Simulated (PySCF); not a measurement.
# C4HO3: results and run times by method

C4HO3 (SMILES O=C1C=C=C([O-])O1) has 8 atoms, and is taken here with a charge of −1 and with spin multiplicity 1. A run at the PBE0-D3(BJ)/ma-def2-TZVP level (251 basis functions) needed 12 s in PySCF, on 1 thread of an Arm Neoverse V1.

Neighbour distances: C–O 1.20 to 1.43 Å, C–C 1.36 to 1.50 Å, C–H 1.10 Å. Single points, run with PySCF 2.14.0 (with in-house routines). Settings: ma-def2-TZVP (251 functions); density fitting. Each run used 1 thread of an Arm Neoverse V1.
- BLYP-D3(BJ): 28 s; energy −378.80697 hartree, HOMO–LUMO gap 1.44 eV
- OPBE: 30 s; energy −378.67847 hartree, HOMO–LUMO gap 1.40 eV
- BHandHLYP: 11 s; energy −378.65055 hartree, HOMO–LUMO gap 6.14 eV
- PBE0-D3(BJ): 12 s; energy −378.44813 hartree, HOMO–LUMO gap 3.68 eV

At the same numerical settings on the same kind of machine, PBE0-D3(BJ) took about 0.42 times as long as BLYP-D3(BJ). A ratio under one can come from fewer iterations or a quieter host. The highest filled level lies above zero in at least one run, where the extra charge is then held only by the finite basis.

Each time is the wall time of a single run on a shared host, where other jobs can slow it. The results hold for the settings shown, and need not be converged.
